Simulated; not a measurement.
GaNHOClF at 2 levels of theory: results, times and hardware

GaNHOClF has 6 atoms, and is taken here with a charge of +1 and with spin multiplicity 1. A run at the r²SCAN-D4/def2-SVP level (97 basis functions) took 2.3 s, on 1 thread of an Intel Xeon at 2.7 GHz. Every run below took under ten seconds.

Neighbour distances include: Ga–Cl 2.43 Å, Ga–F 1.76 Å, Ga–N 2.32 Å, N–O 1.11 Å. Single points, run with an electronic-structure code. Each run used 1 thread of an Intel Xeon at 2.7 GHz.

Method     Basis                    Energy (hartree)  HOMO–LUMO gap (eV)  Wall time  Notes
r²SCAN-D4  def2-SVP (97 functions)  −2614.43133       1.44                2.3 s      no search from other starts
HF         STO-3G (43 functions)    −2581.29911       –                   0.57 s

No cost ratio is given, since the runs differ in settings.

The r²SCAN-D4/def2-SVP run was launched with:
    dft run input.yaml --threads 1 --pin off --max-ram 2610MiB --events-out events.jsonl --progress --plain --runs-dir runs

Times are wall-clock times, each measured once on a shared host, where other jobs can slow it. The program was a development build of December 2026, and later builds may differ in speed. Unless noted, its times include a search for a lower state from other starts. Results belong to these settings; their convergence is not shown here.
